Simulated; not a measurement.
# How long does CCSD(T) take for GeSi2H2O?

GeSi2H2O (SMILES O1[Si]2[Ge]<-[SiH2]12) has 6 atoms, and is taken here as neutral and with spin multiplicity 3, which need not be its ground state. A run at the CCSD(T)/def2-TZVP level (165 basis functions) finished in 2.9 min, on 2 threads of an Intel Xeon Platinum 8259CL (Cascade Lake).

Neighbour distances: Ge–Si 2.47 to 2.50 Å, Si–Si 2.59 Å, Si–O 1.67 to 1.74 Å, Si–H 1.50 Å. Single points, run with an electronic-structure code. Settings: unrestricted. Each run used 2 threads of an Intel Xeon Platinum 8259CL (Cascade Lake).
- PBE0 (def2-TZVPD, 198 functions; also forces): 20 s; energy −2731.89016 hartree, dipole 0.19 D
- CCSD(T) (def2-TZVP, 165 functions; 20 frozen orbitals): 2.9 min; energy −2730.03721 hartree, correlation energy −0.71302 hartree

No ratio is drawn from the two times, since the runs differ in settings.

The CCSD(T)/def2-TZVP run was launched with `dft run input.yaml --threads 2 --pin off --max-ram 4350MiB --events-out events.jsonl --progress --plain --runs-dir runs`.

Times are wall-clock times, each measured once on a host shared with other jobs, which makes it rough. The times of the program are those of a development build of December 2026. Unless noted, its times include a search for a lower state from other starts. Results belong to these settings; their convergence is not shown here.
